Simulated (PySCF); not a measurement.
# What LDA and PBE0 cost for C6H15PS

C6H15PS (SMILES CCP(=S)(CC)CC) has 23 atoms, and is taken here as neutral and with spin multiplicity 1. An NMR calculation at the PBE0/pcSseg-1 level (225 basis functions) needed 45 s in PySCF, on 1 thread of an Arm Neoverse V2. Every run below took under five minutes.

Neighbour distances: P–S 1.96 Å, C–P 1.83 Å, C–C 1.52 Å, C–H 1.10 Å. NMR calculations, computed with PySCF 2.14.0 (with in-house routines). Settings: pcSseg-1 (225 functions); density fitting.
- LDA: 52 s on 1 thread of an Arm Neoverse V1; mean C shielding 163.5 ppm, mean H shielding 29.59 ppm, HOMO–LUMO gap 4.85 eV
- KT2: 64 s on 1 thread of an Arm Neoverse V1; mean C shielding 165.4 ppm, mean H shielding 29.94 ppm, HOMO–LUMO gap 4.91 eV
- B97-2: 39 s on 1 thread of an Arm Neoverse V1; mean C shielding 166.6 ppm, mean H shielding 30.17 ppm, HOMO–LUMO gap 6.70 eV
- PBE0 (continuum solvent, cyclohexane): 45 s on 1 thread of an Arm Neoverse V2; mean C shielding 168.1 ppm, mean H shielding 30.03 ppm, HOMO–LUMO gap 7.26 eV
- ωB97X-D: 59 s on 1 thread of an Arm Neoverse V1; mean C shielding 168.0 ppm, mean H shielding 30.22 ppm, HOMO–LUMO gap 10.50 eV

On like hardware and at like settings, ωB97X-D took about 1.1 times as long as LDA. No ratio to LDA is drawn for B97-2 or PBE0, because of different hardware or settings or possibly different loads on the hosts.

Each time is the wall time of a single run on a shared host, where other jobs can slow it. The results hold for the settings shown, and need not be converged.
